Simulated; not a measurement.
# C3H3BrN2S: results and run times by method

C3H3BrN2S (SMILES Sn1cnc(Br)c1) has 10 atoms, and is taken here as neutral and with spin multiplicity 1. A run at the CCSD(T)/def2-SVP level (135 basis functions) finished in 78 s, on 2 threads of an Intel Xeon at 2.5 GHz (Skylake/Cascade Lake).

Neighbour distances include: C–Br 1.87 Å, N–S 1.71 Å, C–N 1.31 to 1.38 Å, C–C 1.37 Å. Single points, run with an electronic-structure code. Hardware for each run: 2 threads of an Intel Xeon at 2.5 GHz (Skylake/Cascade Lake).

| Method | Basis | Energy (hartree) | Correlation energy (hartree) | Wall time | Notes |
| --- | --- | --- | --- | --- | --- |
| MP2 | def2-TZVPP (287 functions) | −3195.57025 | −1.32041 | 35 s | 19 frozen orbitals |
| CCSD(T) | def2-SVP (135 functions) | −3194.68496 | −1.14473 | 78 s | 19 frozen orbitals |

No cost ratio is given, since the runs differ in settings.

Another geometry was used too. Neighbour distances include: C–Br 1.87 Å, N–S 1.71 Å, C–N 1.30 to 1.37 Å, C–C 1.36 Å. Single point, computed with an electronic-structure code. Settings: def2-SVP (135 functions); no search from other starts. r²SCAN-D4 took 6.0 s on 2 threads of an Intel Xeon at 2.5 GHz (Skylake/Cascade Lake). Result: energy −3197.18301 hartree, HOMO–LUMO gap 4.43 eV.

The CCSD(T)/def2-SVP run was launched with `dft run input.yaml --threads 2 --pin off --max-ram 5220MiB --events-out events.jsonl --progress --plain --runs-dir runs`.

Times are wall-clock times, each measured once on a shared host, where other jobs can slow it. The program was a development build of December 2026, and later builds may differ in speed. Unless noted, its times include a search for a lower state from other starts. Results belong to these settings; their convergence is not shown here.
